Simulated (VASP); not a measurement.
# Nb2O7 at 3 levels of theory: results, times and hardware

The system is a crystal of composition Nb2O7. A relaxation of cell and atoms at the r²SCAN level (18 atoms, 5×5×5 k mesh) took 4.0 h in VASP, with 1 MPI rank on an AMD EPYC (Zen 5).

Starting cell: 18 atoms, space group Fd-3m, edges of 7.473 Å, angles of 60°, 16.40 Å³ per atom. Relaxations of cell and atoms, run with VASP 6.6.1. Settings: a 5×5×5 k mesh; no spin polarisation.

| Method | Basis | Relaxed volume (Å³/atom) | Gap (eV) | Wall time | Hardware |
| --- | --- | --- | --- | --- | --- |
| LDA | PAW (Nb_sv, O), 600 eV | 15.93 | none | 63 min | 1 MPI rank, Intel Xeon |
| PBE | PAW (Nb_sv, O), 600 eV | 16.76 | none | 35 min | 1 MPI rank, Intel Xeon |
| r²SCAN | PAW (Nb_sv, O), 660 eV | 16.38 | none | 4.0 h | 1 MPI rank, AMD EPYC (Zen 5) |

No ratio to PBE is drawn for r²SCAN, since the runs differ in hardware and settings. The time of r²SCAN includes a first relaxation with PBE, which took 49 min.

Each step of the r²SCAN run was launched with `mpirun -np 1 vasp_std > vasp.out`.

Each time is the wall time of a single run on a shared host, where other jobs can slow it. Results belong to these settings; their convergence is not shown here.
